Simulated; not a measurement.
What PBE and CCSD(T) cost for C6H6O

C6H6O has 13 atoms, and is taken here with a charge of +1 and with spin multiplicity 2. A run at the CCSD(T)/def2-TZVPP level (301 basis functions) took 22 s, on one NVIDIA H100 GPU and 2 threads of an AMD EPYC 7R13 (Zen 3). Every run below took under a minute.

Neighbour distances: C–O 1.36 Å, C–C 1.38 to 1.39 Å, O–H 0.96 Å, C–H 1.08 to 1.09 Å. Single points, computed with an electronic-structure code. Settings: unrestricted. Each one ran with one NVIDIA H100 GPU and 2 threads of an AMD EPYC 7R13 (Zen 3).

Method     Basis                       Energy (hartree)  Correlation energy (hartree)  Wall time  Notes
PBE-D4     def2-TZVPP (301 functions)  −306.91188        –                             8.5 s
r²SCAN-D4  def2-TZVPP (301 functions)  −307.11269        –                             8.0 s
B3LYP-D4   def2-TZVPP (301 functions)  −307.30291        –                             6.0 s
PBE0-D4    def2-TZVPP (301 functions)  −306.92878        –                             5.5 s
ωB97M-V    def2-TZVPP (301 functions)  −307.15969        –                             13 s
B2PLYP     def2-TZVPP (301 functions)  −307.02222        –                             5.5 s      7 frozen orbitals
MP2        def2-QZVPP (579 functions)  −306.60936        −1.18546                      8.5 s      7 frozen orbitals
CCSD(T)    def2-TZVPP (301 functions)  −306.62656        −1.21562                      22 s       7 frozen orbitals

No ratio to PBE-D4/def2-TZVPP is drawn for the higher levels, because of different settings or searches for a lower state. ⟨S²⟩ of the unrestricted determinant reaches 1.02, against 0.75 for a pure spin state.

The CCSD(T)/def2-TZVPP run was launched with:
    dft run in.yaml --threads 2 --pin off --events-out ev --progress --plain --max-ram 32768MiB --backend cuda --devices 0, --max-vram 18GiB

Times are wall-clock times, each measured once on a shared host, where other jobs can slow it. Other jobs may have used the GPU too. The program was a development build of December 2026, and later builds may differ in speed. Unless noted, its times include a search for a lower state from other starts. The results hold for the settings shown, and need not be converged.
